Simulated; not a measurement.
# C2H4FNaSn: results and run times by method

C2H4FNaSn has 9 atoms, and is taken here as neutral and with spin multiplicity 1. A run at the r²SCAN-D4/def2-SVP level (103 basis functions) needed 2.1 s, on 2 threads of an Arm Neoverse V2. Every run below took under ten seconds.

Neighbour distances include: Na–Sn 3.10 Å, Sn–C 2.23 to 2.25 Å, Na–F 1.96 Å, Na–C 2.63 to 2.88 Å. Single points, run with an electronic-structure code. Hardware for each run: 2 threads of an Arm Neoverse V2.

| Method | Basis | Energy (hartree) | Wall time | Notes |
| --- | --- | --- | --- | --- |
| r²SCAN-D4 | def2-SVP (103 functions) | −554.77567 | 2.1 s | no search from other starts; core potential |
| HF | STO-3G (55 functions) | −6298.28616 | 0.42 s |  |

No cost ratio is given, since the runs differ in settings.

The r²SCAN-D4/def2-SVP run was launched with `dft run input.yaml --threads 2 --pin off --max-ram 4350MiB --events-out events.jsonl --progress --plain --runs-dir runs`.

Times are wall-clock times, each measured once on a host shared with other jobs, which makes it rough. The program was a development build of December 2026, and later builds may differ in speed. Unless noted, its times include a search for a lower state from other starts. The results hold for the settings shown, and need not be converged.
